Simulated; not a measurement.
What PBE and CCSD(T) cost for CH4AlBS

CH4AlBS has 8 atoms, and is taken here as neutral and with spin multiplicity 1. A run at the CCSD(T)/def2-TZVPP level (202 basis functions) took 52 s, on 2 threads of an Arm Neoverse V1. Every run below took under a minute.

Neighbour distances include: Al–S 2.40 Å, C–S 1.99 Å, B–S 1.82 Å, Al–C 1.98 Å. Single points, computed with an electronic-structure code. Settings: def2-TZVPP (202 functions). Each run used 2 threads of an Arm Neoverse V1.

Method     Energy (hartree)  Correlation energy (hartree)  HOMO–LUMO gap (eV)  Wall time  Notes
PBE-D4     −705.60885        –                             –                   2.6 s
r²SCAN-D4  −705.91671        –                             –                   6.0 s
B3LYP-D4   −706.06650        –                             –                   3.2 s
PBE0-D4    −705.67517        –                             5.93                3.5 s
ωB97M-V    −705.93618        –                             –                   11 s
CCSD(T)    −704.93925        −0.58537                      –                   52 s       12 frozen orbitals

At the same numerical settings on the same kind of machine, r²SCAN-D4 took about 2.3 times as long as PBE-D4, ωB97M-V about 4.1 times and CCSD(T) about 20 times.

The CCSD(T) run was launched with:
    dft run in.yaml --threads 2 --pin off --events-out ev --progress --plain --max-ram 4352MiB

Each time is the wall time of a single run on a host shared with other jobs, which makes it rough. The program was a development build of December 2026, and later builds may differ in speed. Unless noted, its times include a search for a lower state from other starts. The results hold for the settings shown, and need not be converged.
